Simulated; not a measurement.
# What PBE and CCSD(T) cost for CH4AlO

CH4AlO (SMILES [CH2+][O][AlH2]) has 7 atoms, and is taken here with a charge of +1 and with spin multiplicity 1. A run at the CCSD(T)/def2-TZVPP level (160 basis functions) took 16 s, on 2 threads of an Arm Neoverse V2. Every run below took under a minute.

Neighbour distances: Al–O 1.83 Å, C–O 1.22 Å, Al–H 1.56 Å, C–H 1.10 Å. Single points, computed with an electronic-structure code. Settings: def2-TZVPP (160 functions). Each one ran with 2 threads of an Arm Neoverse V2.

| Method | Energy (hartree) | Correlation energy (hartree) | HOMO–LUMO gap (eV) | Wall time | Notes |
| --- | --- | --- | --- | --- | --- |
| PBE-D4 | −357.65983 | – | – | 1.4 s |  |
| r²SCAN-D4 | −357.84153 | – | – | 3.2 s |  |
| B3LYP-D4 | −357.96936 | – | – | 2.0 s |  |
| PBE0-D4 | −357.68720 | – | 5.62 | 1.8 s |  |
| ωB97M-V | −357.87192 | – | – | 6.0 s |  |
| CCSD(T) | −357.28357 | −0.49314 | – | 16 s | 7 frozen orbitals |

On like hardware and at like settings, r²SCAN-D4 took about 2.3 times as long as PBE-D4, ωB97M-V about 4.3 times and CCSD(T) about 11 times.

The CCSD(T) run was launched with `dft run in.yaml --threads 2 --pin off --events-out ev --progress --plain --max-ram 4352MiB`.

Times are wall-clock times, each measured once on a host shared with other jobs, which makes it rough. The times of the program are those of a development build of December 2026. Unless noted, its times include a search for a lower state from other starts. The results hold for the settings shown, and need not be converged.
